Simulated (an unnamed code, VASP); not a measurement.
The cost of calculations on LiO

The system is a crystal of composition LiO. A run at the HSE06 level (8 atoms, 6×6×2 k mesh) took 18 s in the unnamed code, on 4 threads of an Intel Xeon Platinum 8488C (Sapphire Rapids).

Cell: 8 atoms, space group P6_3/mmc, edges of 3.112, 3.112 and 7.595 Å, angles of 90°, 90° and 120°, 7.96 Å³ per atom. Single points with forces, stress and bands on a path, run with the unnamed code. Settings: no spin polarisation. Hardware for each run: 4 threads of an Intel Xeon Platinum 8488C (Sapphire Rapids).

Method  Basis        k mesh   Gap (eV)  Pressure (GPa)  Largest force (eV/Å)  Wall time  Notes
PBE     PAW, 420 eV  12×12×4  2.23      3.9             0.219                 1.6 s      also fields on a grid
r²SCAN  PAW, 500 eV  12×12×4  2.83      0.0             0.000                 2.2 s
HSE06   PAW, 420 eV  6×6×2    4.44      −1.1            0.726                 18 s
PBE0    PAW, 420 eV  6×6×2    5.22      −1.1            0.727                 18 s

No ratio to PBE is drawn for r²SCAN, HSE06 or PBE0, since the runs differ in settings.

Starting cell: 8 atoms, space group P6_3/mmc, edges of 3.160, 3.160 and 7.690 Å, angles of 90°, 90° and 120°, 8.31 Å³ per atom. Relaxations of cell and atoms, run with the unnamed code. Settings: a 12×12×4 k mesh; no spin polarisation. Hardware for each run: 4 threads of an Intel Xeon Platinum 8488C (Sapphire Rapids).

Method  Basis        Relaxed volume (Å³/atom)  Gap (eV)  Wall time  Notes
LDA     PAW, 420 eV  7.51                      2.32      12 s       also fields on a grid
r²SCAN  PAW, 500 eV  7.96                      2.83      16 s

No cost ratio is given, since the runs differ in settings.

Another cell: 8 atoms, space group P6_3/mmc, edges of 3.123, 3.123 and 7.552 Å, angles of 90°, 90° and 120°, 7.97 Å³ per atom. Single points with forces and stress, run with VASP 6.6.1. Settings: plane waves to 520 eV with PAW (Li_sv, O); no spin polarisation.

Method  k mesh   Gap (eV)  Largest force (eV/Å)  Notes
PBEsol  12×12×4  2.12      0.015                 also fields on a grid
r²SCAN  12×12×4  2.86      0.138                 also fields on a grid
HSE06   6×6×2    4.47      0.625                 PRECFOCK = Fast

From PBEsol to r²SCAN the gap goes from 2.12 to 2.86 eV.

The HSE06 (unnamed code) run was launched with:
    dft run input.yaml --threads 4 --pin off --max-ram 6451MiB --backend cpu --events-out ev --progress --plain --runs-dir out

Each time is the wall time of a single run on a shared host, where other jobs can slow it. The unnamed code was a development build of December 2026, and later builds may differ in speed. Gaps are read on the k mesh, which can miss the band edges. The results hold for the settings shown, and need not be converged.
